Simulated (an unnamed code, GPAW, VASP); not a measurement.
# BP at 12 levels of theory: results, times and hardware

The system is a crystal of composition BP. A run at the G₀W₀+BSE@PBE level (2 atoms, 8×8×8 k mesh) took 38 min in VASP, with 4 MPI ranks on an AMD EPYC 7R13 (Zen 3).

Cell: 2 atoms, space group F-43m, edges of 3.209 Å, angles of 60°, 11.68 Å³ per atom. Single points, computed with VASP 6.6.1. Settings: no spin polarisation.

| Method | Basis | k mesh | Gap (eV) | Lowest direct exciton (eV) | Pressure (GPa) | Correlation energy (eV/atom) | Wall time | Hardware | Notes |
| --- | --- | --- | --- | --- | --- | --- | --- | --- | --- |
| PBE | PAW (B, P), 520 eV | 6×6×6 | 1.33 | – | 1.0 | – | 5.1 s | 1 MPI rank, Intel Xeon 6975P-C (Granite Rapids) |  |
| r²SCAN | PAW (B, P), 520 eV | 6×6×6 | 1.54 | – | −0.5 | – | 22 s | 1 MPI rank, Intel Xeon 6975P-C (Granite Rapids) |  |
| HF | PAW (B, P), 520 eV | 6×6×6 | 8.09 | – | 3.8 | – | 3.2 min | 1 MPI rank, Intel Xeon 6975P-C (Granite Rapids) |  |
| B3LYP | PAW (B, P), 520 eV | 5×5×5 | 2.74 | – | 2.5 | – | 3.2 min | 1 MPI rank, Intel Xeon Platinum 8259CL (Cascade Lake) |  |
| HSE06 | PAW (B, P), 520 eV | 6×6×6 | 2.06 | – | −2.0 | – | 5.2 min | 1 MPI rank, Intel Xeon Platinum 8259CL (Cascade Lake) |  |
| HSE06 | PAW (B, P), 520 eV | 8×8×8 | 2.01 | – | −2.2 | – | 7.1 min | 4 MPI ranks, AMD EPYC 9R45 (Zen 5) | PRECFOCK = Fast; also bands on a path |
| PBE0 | PAW (B, P), 520 eV | 6×6×6 | 2.79 | – | −2.2 | – | 5.3 min | 1 MPI rank, Intel Xeon Platinum 8259CL (Cascade Lake) |  |
| RPA@PBE | PAW (B_GW, P_GW), 350 eV | 3×3×3 | – | – | – | −6.664 | 32 s | 4 MPI ranks, Intel Xeon Platinum 8259CL (Cascade Lake) | response to 233 eV, extrapolated; PRECFOCK = Fast |
| G₀W₀@PBE | PAW (B_GW, P_GW), 550 eV | 6×6×6 | 2.07 | – | – | – | 14 min | 4 MPI ranks, Intel Xeon Platinum 8259CL (Cascade Lake) | 552 bands; screening to 300 eV |
| QSGW@PBE | PAW (B_GW, P_GW), 400 eV | 4×4×4 | 2.48 | – | – | – | 2.9 min | 4 MPI ranks, Intel Xeon Platinum 8175M (Skylake) | 156 bands; screening to 200 eV; 5 iterations; PRECFOCK = Fast |
| QSGW₀@PBE | PAW (B_GW, P_GW), 400 eV | 4×4×4 | 2.10 | – | – | – | 2.4 min | 4 MPI ranks, Intel Xeon Platinum 8259CL (Cascade Lake) | 156 bands; screening to 200 eV; 4 iterations; PRECFOCK = Fast |
| G₀W₀+BSE@PBE | PAW (B_GW, P_GW), 320 eV | 8×8×8 | 1.96 | 4.10 | – | – | 38 min | 4 MPI ranks, AMD EPYC 7R13 (Zen 3) | 104 bands; screening to 160 eV; BSE over 4 filled and 8 empty bands; PRECFOCK = Fast in GW |

No ratio to PBE is drawn for the higher levels, because of different hardware or settings or possibly different loads on the hosts. The gap is 0.73 eV wider with HSE06 (6×6×6 mesh) than with PBE. The 2.07 eV of G₀W₀@PBE is a quasiparticle gap; its starting point has 1.33 eV. The exciton of G₀W₀+BSE@PBE is to be compared with that run's direct quasiparticle gap of 4.30 eV. The times of r²SCAN, HF, B3LYP, HSE06 (6×6×6 mesh), HSE06 (8×8×8 mesh) and PBE0 include a first step with PBE, which took 5.5 s, 1.8 s, 6.8 s, 3.3 s, 1.5 s and 3.4 s. Of the 38 min for G₀W₀+BSE@PBE, the GW step itself took 6.9 min and the BSE step took 31 min. A busy host probably lengthened the runs of PBE and r²SCAN.

The starting cell is the same as above. Relaxations of cell and atoms, computed with the unnamed code. Settings: no spin polarisation.

| Method | Basis | k mesh | Relaxed volume (Å³/atom) | Gap (eV) | Hardware | Notes |
| --- | --- | --- | --- | --- | --- | --- |
| PBE | PAW, 420 eV | 10×10×10 | 11.76 | 1.25 | 2 threads, Intel Xeon at 2.7 GHz | also fields on a grid |
| r²SCAN | PAW, 500 eV | 10×10×10 | 11.67 | 1.41 | 2 threads, AMD EPYC 7571 | also fields on a grid |
| HF | PAW, 420 eV | 5×5×5 | 12.05 | 7.94 | 2 threads, Intel Xeon at 2.7 GHz | also fields on a grid |
| HSE06 | PAW, 420 eV | 5×5×5 | 11.60 | 1.97 | 2 threads, Intel Xeon at 2.7 GHz |  |

No ratio to PBE is drawn for r²SCAN or HSE06, since the runs differ in hardware or settings.

Another cell: 2 atoms, space group F-43m, edges of 3.208 Å, angles of 60°, 11.67 Å³ per atom. Single points, run with the unnamed code. Settings: a 6×6×6 k mesh; no spin polarisation.

| Method | Basis | Gap (eV) | Pressure (GPa) | Correlation energy (eV/atom) | Hardware | Notes |
| --- | --- | --- | --- | --- | --- | --- |
| PBE | PAW, 420 eV | 1.33 | 1.4 | – | 4 threads, Arm Neoverse V2 | also forces and stress |
| HSE06 | PAW, 420 eV | 2.06 | −1.3 | – | 1 × NVIDIA H100 + 2 threads, AMD EPYC 7R13 (Zen 3) | also forces, stress and bands on a path |
| RPA@PBE | norm-conserving potentials, 1116 eV | – | – | −6.619 | 1 × NVIDIA H100 + 2 threads, AMD EPYC 7R13 (Zen 3) | response to 480 eV, extrapolated |
| G₀W₀@PBE | PAW, 420 eV | 2.06 | – | – | 1 × NVIDIA H100 + 4 threads, AMD EPYC 7R13 (Zen 3) | 317 empty bands; screening to 300 eV; contour deformation |

No ratio to PBE is drawn for HSE06, RPA@PBE or G₀W₀@PBE, since the runs differ in hardware and settings. The gap is 0.73 eV wider with HSE06 than with PBE. The 2.06 eV of G₀W₀@PBE is a quasiparticle gap; its starting point has 1.33 eV.

Cell: 2 atoms, space group F-43m, edges of 3.209 Å, angles of 60°, 11.68 Å³ per atom. Single points, computed with GPAW 26.7.0. Settings: no spin polarisation. Hardware for each run: 1 thread of an Arm Neoverse V1.

| Method | Basis | k mesh | Gap (eV) | Pressure (GPa) | Notes |
| --- | --- | --- | --- | --- | --- |
| PBE | PAW, 800 eV | 10×10×10 | 1.24 | 1.4 | also stress |
| G₀W₀@LDA | PAW, 550 eV | 6×6×6 | 2.04 | – | screening to 250 eV, extrapolated; plasmon pole |

The 2.04 eV of G₀W₀@LDA is a quasiparticle gap; its starting point has 1.30 eV.

Each step of the G₀W₀+BSE@PBE run was launched with `mpirun -np 4 vasp_std > vasp.out`.

Each time is the wall time of a single run on a shared host, where other jobs can slow it. Gaps are read on the k mesh, which can miss the band edges. The 3×3×3 mesh is coarse, and a denser one would cost more. Results belong to these settings; their convergence is not shown here.
